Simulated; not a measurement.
# How long does r²SCAN take for C4H4BFO?

C4H4BFO (SMILES OC1=C(F)C=CB1) has 11 atoms, and is taken here as neutral and with spin multiplicity 1. A run at the r²SCAN-D4/def2-SVP level (118 basis functions) needed 4.8 s, on 2 threads of an AMD EPYC (Zen 3).

Neighbour distances include: C–F 1.34 Å, C–O 1.37 Å, C–C 1.34 to 1.48 Å, B–C 1.57 to 1.58 Å. Single points, computed with an electronic-structure code. Each one ran with 2 threads of an AMD EPYC (Zen 3).
- r²SCAN-D4 (def2-SVP, 118 functions; no search from other starts): 4.8 s; energy −354.21432 hartree, HOMO–LUMO gap 1.17 eV
- HF (STO-3G, 39 functions): 0.67 s; energy −348.11566 hartree

No cost ratio is given, since the runs differ in settings.

The r²SCAN-D4/def2-SVP run was launched with `dft run input.yaml --threads 2 --pin off --max-ram 5220MiB --events-out events.jsonl --progress --plain --runs-dir runs`.

Times are wall-clock times, each measured once on a shared host, where other jobs can slow it. The program was a development build of December 2026, and later builds may differ in speed. Unless noted, its times include a search for a lower state from other starts. The results hold for the settings shown, and need not be converged.
